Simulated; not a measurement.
# Timings for CH8AlClSi2: PBE, CCSD(T) and more

CH8AlClSi2 (SMILES C[SiH2][SiH]([AlH2])Cl) has 13 atoms, and is taken here as neutral and with spin multiplicity 1. A run at the CCSD(T)/def2-TZVPP level (311 basis functions) needed 22 min, on 4 threads of an Arm Neoverse N1.

Neighbour distances include: Si–Cl 2.08 Å, Si–Si 2.35 Å, Al–Si 2.45 Å, Si–C 1.88 Å. Single points, computed with an electronic-structure code. Each one ran with 4 threads of an Arm Neoverse N1.

| Method | Basis | Energy (hartree) | Correlation energy (hartree) | HOMO–LUMO gap (eV) | Dipole (D) | Wall time | Notes |
| --- | --- | --- | --- | --- | --- | --- | --- |
| PBE-D4 | def2-TZVPP (311 functions) | −1323.94416 | – | 3.12 | 2.13 | 6.5 s | also forces |
| r²SCAN-D4 | def2-TZVPP (311 functions) | −1324.49105 | – | 3.58 | 2.21 | 13 s | also forces |
| PBE0-D4 | def2-TZVPP (311 functions) | −1324.07473 | – | 4.91 | – | 9.5 s |  |
| ωB97M-V | def2-TZVPP (311 functions) | −1324.50184 | – | 8.45 | 2.20 | 33 s | also forces |
| ωB97X-V | def2-TZVPP (311 functions) | −1324.41845 | – | 8.97 | – | 23 s |  |
| B2PLYP | def2-TZVPP (311 functions) | −1324.09030 | – | – | – | 16 s | 21 frozen orbitals |
| MP2 | def2-QZVPP (577 functions) | −1322.69669 | −0.74848 | – | – | 61 s | 21 frozen orbitals |
| CCSD(T) | def2-TZVPP (311 functions) | −1322.71227 | −0.80351 | – | – | 22 min | 21 frozen orbitals |

At the same numerical settings on the same kind of machine, r²SCAN-D4/def2-TZVPP took about 1.9 times as long as PBE-D4/def2-TZVPP, and ωB97M-V/def2-TZVPP about 5.0 times. No ratio to PBE-D4/def2-TZVPP is drawn for the other higher levels, since the runs differ in settings.

The CCSD(T)/def2-TZVPP run was launched with `dft run in.yaml --threads 4 --pin off --events-out ev --progress --plain --max-ram 10444MiB`.

Times are wall-clock times, each measured once on a host shared with other jobs, which makes it rough. The times of the program are those of a development build of December 2026. Unless noted, its times include a search for a lower state from other starts. Results belong to these settings; their convergence is not shown here.
